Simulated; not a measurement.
# What PBE and CCSDTQ cost for GeP2H

GeP2H has 4 atoms, and is taken here as neutral and with spin multiplicity 6, which need not be its ground state. A run at the CCSDTQ/STO-3G level (37 basis functions) took 26 s, on 1 thread of an Arm Neoverse V1.

Neighbour distances: Ge–P 2.29 Å, P–P 2.05 Å, P–H 1.43 Å. Single points, run with an electronic-structure code. Hardware for each run: 1 thread of an Arm Neoverse V1.

| Method | Basis | Energy (hartree) | Correlation energy (hartree) | Wall time | Notes |
| --- | --- | --- | --- | --- | --- |
| PBE | cc-pVDZ (68 functions) | −2759.45237 | – | 13 s | unrestricted |
| B97M-V | cc-pVDZ (68 functions) | −2759.51012 | – | 37 s | unrestricted |
| r²SCAN | cc-pVDZ (68 functions) | −2760.02258 | – | 19 s | unrestricted |
| HF | cc-pVDZ (68 functions) | −2757.26292 | – | 8.5 s | unrestricted |
| B3LYP | cc-pVDZ (68 functions) | −2760.15648 | – | 12 s | unrestricted |
| PBE0 | cc-pVDZ (68 functions) | −2759.56657 | – | 8.0 s | unrestricted |
| ωB97M-V | cc-pVDZ (68 functions) | −2759.91697 | – | 63 s | unrestricted |
| B2PLYP | cc-pVDZ (68 functions) | −2759.39480 | – | 8.0 s | 24 frozen orbitals; unrestricted |
| MP2 | cc-pVDZ (68 functions) | −2757.50879 | −0.24586 | 7.0 s | 19 frozen orbitals; unrestricted; no search from other starts; also forces |
| RPA@PBE | cc-pVDZ (68 functions) | −2757.67423 | −0.44917 | 23 s | 24 frozen orbitals; unrestricted |
| CCSD(T) | cc-pVDZ (68 functions) | −2757.54826 | −0.28533 | 24 s | 24 frozen orbitals; unrestricted |
| CCSDT(Q) | cc-pVDZ (68 functions) | −2757.55069 | −0.28776 | 1.7 min | 24 frozen orbitals; unrestricted |
| CCSDTQ | STO-3G (37 functions) | −2726.05352 | −0.07087 | 26 s | 24 frozen orbitals; restricted open-shell |

No ratio to PBE/cc-pVDZ is drawn for the higher levels, because of different settings or searches for a lower state. CCSDT(Q)/cc-pVDZ lies 2.43 millihartree below CCSD(T)/cc-pVDZ.

The CCSDTQ/STO-3G run was launched with `dft run in.yaml --threads 1 --pin off --events-out ev --progress --plain --max-ram 2393MiB`.

Each time is the wall time of a single run on a shared host, where other jobs can slow it. The times of the program are those of a development build of December 2026. Unless noted, its times include a search for a lower state from other starts. Results belong to these settings; their convergence is not shown here.
